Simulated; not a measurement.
# C5H2ClF3O at 3 levels of theory: results, times and hardware

C5H2ClF3O (SMILES FC(F)(F)c1ccoc1Cl) has 12 atoms, and is taken here as neutral and with spin multiplicity 1. A run at the CCSD(T)/def2-SVP level (154 basis functions) finished in 2.8 min, on 2 threads of an Intel Xeon at 2.5 GHz (Skylake/Cascade Lake).

Neighbour distances include: C–Cl 1.70 Å, C–F 1.34 Å, C–O 1.34 to 1.36 Å, C–C 1.36 to 1.50 Å. Single points, run with an electronic-structure code. Hardware for each run: 2 threads of an Intel Xeon at 2.5 GHz (Skylake/Cascade Lake).
- MP2 (def2-TZVPP, 349 functions; 14 frozen orbitals): 55 s; energy −1025.33758 hartree, correlation energy −1.93853 hartree
- CCSD(T) (def2-SVP, 154 functions; 14 frozen orbitals): 2.8 min; energy −1024.15422 hartree, correlation energy −1.59103 hartree

No cost ratio is given, since the runs differ in settings.

Another geometry was used too. Neighbour distances include: C–Cl 1.69 Å, C–F 1.34 Å, C–O 1.33 to 1.35 Å, C–C 1.36 to 1.49 Å. Single point, computed with an electronic-structure code. Settings: def2-SVP (154 functions); no search from other starts. r²SCAN-D4 took 6.3 s on 2 threads of an Intel Xeon at 2.5 GHz (Skylake/Cascade Lake). Result: energy −1025.80410 hartree, HOMO–LUMO gap 4.87 eV.

The CCSD(T)/def2-SVP run was launched with `dft run input.yaml --threads 2 --pin off --max-ram 5220MiB --events-out events.jsonl --progress --plain --runs-dir runs`.

Times are wall-clock times, each measured once on a host shared with other jobs, which makes it rough. The times of the program are those of a development build of December 2026. Unless noted, its times include a search for a lower state from other starts. Results belong to these settings; their convergence is not shown here.
